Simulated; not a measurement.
# The cost of calculations on C2H4FLi

C2H4FLi has 8 atoms, and is taken here as neutral and with spin multiplicity 1. A run at the CCSD(T)/def2-TZVP level (131 basis functions) took 44 s, on 1 thread of an Arm Neoverse N1. Every run below took under a minute.

Neighbour distances include: C–F 1.55 Å, C–C 1.50 Å, Li–F 1.74 Å, Li–C 1.92 Å. Single points, run with an electronic-structure code. Hardware for each run: 1 thread of an Arm Neoverse N1.

| Method | Basis | Energy (hartree) | Correlation energy (hartree) | HOMO–LUMO gap (eV) | Dipole (D) | Wall time | Notes |
| --- | --- | --- | --- | --- | --- | --- | --- |
| PBE0 | def2-TZVPD (167 functions) | −185.81197 | – | 4.28 | 4.05 | 8.4 s | also forces |
| CCSD(T) | def2-TZVP (131 functions) | −185.67154 | −0.68437 | – | – | 44 s | 3 frozen orbitals |

No ratio is drawn from the two times, since the runs differ in settings.

Another geometry was used too. Neighbour distances include: C–F 1.56 Å, C–C 1.51 Å, Li–F 1.75 Å, Li–C 1.91 Å. Single point, computed with an electronic-structure code. Settings: def2-SVP (71 functions); no search from other starts. r²SCAN-D4 took 3.3 s on 1 thread of an Arm Neoverse N1. Result: energy −185.71000 hartree.

The CCSD(T)/def2-TZVP run was launched with `dft run input.yaml --threads 1 --pin off --max-ram 2610MiB --events-out events.jsonl --progress --plain --runs-dir runs`.

Each time is the wall time of a single run on a host shared with other jobs, which makes it rough. The program was a development build of December 2026, and later builds may differ in speed. Unless noted, its times include a search for a lower state from other starts. The results hold for the settings shown, and need not be converged.
